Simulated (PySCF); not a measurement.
# How long does B3LYP take for C6H9N?

C6H9N (SMILES C=C=C(C)C=NC) has 16 atoms, and is taken here as neutral and with spin multiplicity 1. An NMR calculation at the B3LYP/pcSseg-1 level (164 basis functions) finished in 69 s in PySCF, on 1 thread of an Intel Xeon Platinum 8259CL (Cascade Lake). Every run below took under five minutes.

Neighbour distances: C–N 1.26 to 1.43 Å, C–C 1.29 to 1.50 Å, C–H 1.08 to 1.10 Å. NMR calculations, run with PySCF 2.14.0 (with in-house routines). Settings: pcSseg-1 (164 functions); density fitting. Each run used 1 thread of an Intel Xeon Platinum 8259CL (Cascade Lake).
- OLYP (also field gradients and a triplet excitation): 61 s; mean C shielding 79.1 ppm, mean H shielding 27.80 ppm, HOMO–LUMO gap 3.96 eV
- B3LYP: 69 s; mean C shielding 72.6 ppm, mean H shielding 27.90 ppm, HOMO–LUMO gap 5.78 eV

No cost ratio is given, since the runs differ in settings.

Each time is the wall time of a single run on a host shared with other jobs, which makes it rough. Results belong to these settings; their convergence is not shown here.
